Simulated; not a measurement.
# C2H8N2Si at 11 levels of theory: results, times and hardware

C2H8N2Si (SMILES CNC(=N)[SiH3]) has 13 atoms, and is taken here as neutral and with spin multiplicity 1. A run at the CCSD(T)/def2-TZVPP level (278 basis functions) finished in 3.5 min, on 4 threads of an Arm Neoverse V2. Every run below took under five minutes.

Neighbour distances include: Si–C 1.90 Å, C–N 1.28 to 1.44 Å, Si–H 1.48 to 1.49 Å, N–H 1.00 to 1.01 Å. Single points, computed with an electronic-structure code. Each run used 4 threads of an Arm Neoverse V2.

| Method | Basis | Energy (hartree) | Correlation energy (hartree) | HOMO–LUMO gap (eV) | Dipole (D) | Wall time | Notes |
| --- | --- | --- | --- | --- | --- | --- | --- |
| BLYP-D4 | def2-TZVPP (278 functions) | −480.02919 | – | 4.57 | – | 2.2 s |  |
| revPBE-D4 | def2-TZVPP (278 functions) | −480.00196 | – | 4.58 | – | 2.2 s |  |
| B97M-V | def2-TZVPP (278 functions) | −479.99476 | – | 4.99 | – | 9.5 s |  |
| r²SCAN-D4 | def2-TZVPP (278 functions) | −479.95193 | – | 4.97 | 2.24 | 5.0 s | also forces |
| BHLYP-D4 | def2-TZVPP (278 functions) | −479.98062 | – | 8.77 | – | 3.3 s |  |
| HSE06-D4 | def2-TZVPP (278 functions) | −479.72878 | – | 5.91 | – | 3.3 s |  |
| PBE0-D4 | def2-TZVPP (278 functions) | −479.74661 | – | 6.69 | – | 3.1 s |  |
| B2PLYP | def2-TZVPP (278 functions) | −479.80442 | – | – | – | 6.0 s | 9 frozen orbitals |
| MP2 | def2-QZVPP (538 functions) | −479.24421 | −0.93753 | – | – | 28 s | 9 frozen orbitals |
| RPA@PBE | def2-TZVPP (278 functions) | −479.69337 | −1.46730 | – | – | 6.0 s | 9 frozen orbitals |
| CCSD(T) | def2-TZVPP (278 functions) | −479.25093 | −0.96257 | – | – | 3.5 min | 9 frozen orbitals |

With matching settings and hardware, B2PLYP/def2-TZVPP took about 2.7 times as long as BLYP-D4/def2-TZVPP, RPA@PBE/def2-TZVPP about 2.7 times and CCSD(T)/def2-TZVPP about 96 times. No ratio to BLYP-D4/def2-TZVPP is drawn for r²SCAN-D4/def2-TZVPP or MP2/def2-QZVPP, since the runs differ in settings.

The CCSD(T)/def2-TZVPP run was launched with `dft run in.yaml --threads 4 --pin off --events-out ev --progress --plain --max-ram 10444MiB`.

Times are wall-clock times, each measured once on a host shared with other jobs, which makes it rough. The times of the program are those of a development build of December 2026. Unless noted, its times include a search for a lower state from other starts. Results belong to these settings; their convergence is not shown here.
